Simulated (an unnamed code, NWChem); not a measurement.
The cost of calculations on C2H4ClNSi

C2H4ClNSi (SMILES C=C1N[SiH]1Cl) has 9 atoms, and is taken here as neutral and with spin multiplicity 1. A run at the CCSD(T)/def2-TZVPP level (233 basis functions) finished in 64 s in the unnamed code, on 4 threads of an Arm Neoverse V2.

Neighbour distances include: Si–Cl 2.04 Å, Si–N 1.69 Å, Si–C 1.80 Å, C–N 1.41 Å. Single points, run with the unnamed code. Each one ran with 4 threads of an Arm Neoverse V2.

Method     Basis                       Energy (hartree)  Correlation energy (hartree)  HOMO–LUMO gap (eV)  Dipole (D)  Wall time  Notes
PBE-D4     def2-TZVPP (233 functions)  −882.64243        –                             4.03                1.37        1.8 s      also forces
r²SCAN-D4  def2-TZVPP (233 functions)  −883.00725        –                             4.51                1.40        3.5 s      also forces
B3LYP-D4   def2-TZVPP (233 functions)  −883.18636        –                             5.52                1.35        3.2 s      also forces
PBE0-D4    def2-TZVPP (233 functions)  −882.71297        –                             5.97                –           2.1 s
ωB97X-V    def2-TZVPP (233 functions)  −882.97991        –                             10.28               –           5.5 s
B2PLYP     def2-TZVPP (233 functions)  −882.77350        –                             –                   –           3.7 s      13 frozen orbitals
MP2        def2-QZVPP (431 functions)  −881.93136        −0.88888                      –                   –           12 s       13 frozen orbitals
CCSD(T)    def2-TZVPP (233 functions)  −881.91930        −0.90486                      –                   –           64 s       13 frozen orbitals

On like hardware and at like settings, r²SCAN-D4/def2-TZVPP took about 1.9 times as long as PBE-D4/def2-TZVPP, and B3LYP-D4/def2-TZVPP about 1.8 times. No ratio to PBE-D4/def2-TZVPP is drawn for the other higher levels, since the runs differ in settings.

Neighbour distances include: Si–Cl 2.04 Å, Si–N 1.69 Å, Si–C 1.80 Å, C–N 1.41 Å. Single points with forces, run with NWChem 7.3.0. Each run used 1 thread of an Intel Xeon 6975P-C (Granite Rapids).

Method  Basis                      Energy (hartree)  Correlation energy (hartree)  HOMO–LUMO gap (eV)  Dipole (D)  Notes
PBE     3-21G                      −878.02717        –                             –                   –
HF      def2-SVP (98 functions)    −880.59503        –                             12.16               1.30
PBE0    def2-SVP (98 functions)    −882.29057        –                             –                   –
MP2     def2-SVPD (143 functions)  −881.29830        −0.68680                      –                   –           13 frozen orbitals

No ratio to PBE/3-21G is drawn for PBE0/def2-SVP or MP2/def2-SVPD, since the runs differ in settings.

The CCSD(T)/def2-TZVPP run was launched with:
    dft run in.yaml --threads 4 --pin off --events-out ev --progress --plain --max-ram 10444MiB

Each time is the wall time of a single run on a host shared with other jobs, which makes it rough. The times of the unnamed code are those of a development build of December 2026. Unless noted, its times include a search for a lower state from other starts. The results hold for the settings shown, and need not be converged.
